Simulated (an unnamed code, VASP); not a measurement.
How long does r²SCAN take for MoAl2As4?

The system is a crystal of composition MoAl2As4. A relaxation of cell and atoms at the r²SCAN+rVV10 level (7 atoms, 6×6×6 k mesh) took 2.4 min in the unnamed code, on 4 threads of an Arm Neoverse V1.

Starting cell: 7 atoms, space group I-4, edges of 6.587 Å, angles of 131.2°, 131.2° and 71.5°, 22.61 Å³ per atom. Relaxation of cell and atoms, run with the unnamed code. Settings: plane waves to 500 eV with PAW; a 6×6×6 k mesh; no spin polarisation. r²SCAN+rVV10 took 2.4 min on 4 threads of an Arm Neoverse V1. Result: relaxed volume 23.81 Å³/atom, no gap.

The cell is the same as at the start above. Single point with forces, stress and fields on a grid, run with VASP 6.6.1. Settings: plane waves to 520 eV with PAW (Al, As, Mo_sv); a 6×6×6 k mesh; no spin polarisation; PBEsol. Result: no gap, pressure 0.3 GPa, largest force 0.029 eV/Å.

A busy host probably lengthened the run of PBEsol.

The r²SCAN+rVV10 run was launched with:
    dft run input.yaml --threads 4 --pin off --max-ram 4608MiB --backend cpu --events-out ev --progress --plain --runs-dir out

Times are wall-clock times, each measured once on a shared host, where other jobs can slow it. The unnamed code was a development build of December 2026, and later builds may differ in speed. The results hold for the settings shown, and need not be converged.
